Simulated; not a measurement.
# What HF and r²SCAN cost for AlSiNHO

AlSiNHO (SMILES N=[Si][O][Al]) has 5 atoms, and is taken here as neutral and with spin multiplicity 2. A run at the r²SCAN-D4/def2-SVP level (69 basis functions) needed 6.0 s, on 1 thread of an Intel Xeon at 2.5 GHz (Skylake/Cascade Lake). Every run below took under ten seconds.

Neighbour distances: Si–O 1.64 Å, Al–O 1.66 Å, Si–N 1.63 Å, N–H 1.01 Å. Single points, run with an electronic-structure code. Settings: unrestricted. Each run used 1 thread of an Intel Xeon at 2.5 GHz (Skylake/Cascade Lake).

| Method | Basis | Energy (hartree) | Wall time | Notes |
| --- | --- | --- | --- | --- |
| r²SCAN-D4 | def2-SVP (69 functions) | −662.12976 | 6.0 s | no search from other starts |
| HF | STO-3G (29 functions) | −652.72915 | 1.9 s |  |

No ratio is drawn from the two times, since the runs differ in settings.

The r²SCAN-D4/def2-SVP run was launched with `dft run input.yaml --threads 1 --pin off --max-ram 2610MiB --events-out events.jsonl --progress --plain --runs-dir runs`.

Times are wall-clock times, each measured once on a shared host, where other jobs can slow it. The program was a development build of December 2026, and later builds may differ in speed. Unless noted, its times include a search for a lower state from other starts. Results belong to these settings; their convergence is not shown here.
